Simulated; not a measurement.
Zr4: results and run times by method

Zr4 has 4 atoms, and is taken here with a charge of +1 and with spin multiplicity 4, which need not be its ground state. A run at the RPA@PBE/def2-TZVP level (160 basis functions) needed 10 s, on 4 threads of an Arm Neoverse V1, building on an earlier run. Every run below took under a minute.

Neighbour distances: Zr–Zr 2.74 to 2.76 Å. Single points, computed with an electronic-structure code. Settings: unrestricted; no search from other starts. Each one ran with 4 threads of an Arm Neoverse V1.

Method     Basis                      Energy (hartree)  Correlation energy (hartree)  Wall time  Notes
PBE-D4     def2-TZVP (160 functions)  −187.89537        –                             7.0 s      core potential; started from an earlier run
revPBE-D4  def2-TZVP (160 functions)  −188.00440        –                             7.0 s      core potential; started from an earlier run
B97M-V     def2-TZVP (160 functions)  −187.82265        –                             27 s       core potential; started from an earlier run
r²SCAN-D4  def2-TZVP (160 functions)  −187.88962        –                             18 s       core potential; started from an earlier run
HF         STO-3G (108 functions)     −14012.58929      –                             15 s
LC-ωPBE    def2-TZVP (160 functions)  −187.71226        –                             27 s       core potential; started from an earlier run
PBE0-D4    def2-TZVP (160 functions)  −187.74666        –                             20 s       core potential; started from an earlier run
B2PLYP     def2-TZVP (160 functions)  −187.43572        –                             23 s       no frozen orbitals; core potential; started from an earlier run
MP2        def2-TZVP (160 functions)  −186.78619        −1.13468                      15 s       no frozen orbitals; core potential; started from an earlier run
RPA@PBE    def2-TZVP (160 functions)  −187.33554        −1.81886                      10 s       no frozen orbitals; core potential; started from an earlier run

No ratio to PBE-D4/def2-TZVP is drawn for the higher levels, because of a start from an earlier run. ⟨S²⟩ of the unrestricted determinant reaches 7.09, against 3.75 for a pure spin state.

The RPA@PBE/def2-TZVP run was launched with:
    dft run in.yaml --threads 4 --pin off --events-out ev --progress --plain --max-ram 3916MiB

Times are wall-clock times, each measured once on a host shared with other jobs, which makes it rough. The times of the program are those of a development build of December 2026. The results hold for the settings shown, and need not be converged.
